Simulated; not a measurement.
# What HF and r²SCAN cost for CH3BFNa

CH3BFNa has 7 atoms, and is taken here as neutral and with spin multiplicity 1. A run at the r²SCAN-D4/def2-SVP level (72 basis functions) took 3.6 s, on 1 thread of an Intel Xeon at 2.5 GHz (Skylake/Cascade Lake). Every run below took under ten seconds.

Neighbour distances: Na–B 2.19 Å, C–F 1.42 Å, B–C 1.40 Å, C–H 1.09 Å. No bond of normal length joins CHBFNa, H and H, which come within 0.78 Å. Single points, computed with an electronic-structure code. Each one ran with 1 thread of an Intel Xeon at 2.5 GHz (Skylake/Cascade Lake).

| Method | Basis | Energy (hartree) | Wall time | Notes |
| --- | --- | --- | --- | --- |
| r²SCAN-D4 | def2-SVP (72 functions) | −326.42211 | 3.6 s | no search from other starts |
| HF | STO-3G (27 functions) | −321.17599 | 0.35 s |  |

No cost ratio is given, since the runs differ in settings.

The r²SCAN-D4/def2-SVP run was launched with `dft run input.yaml --threads 1 --pin off --max-ram 2610MiB --events-out events.jsonl --progress --plain --runs-dir runs`.

Times are wall-clock times, each measured once on a shared host, where other jobs can slow it. The program was a development build of December 2026, and later builds may differ in speed. Unless noted, its times include a search for a lower state from other starts. Results belong to these settings; their convergence is not shown here.
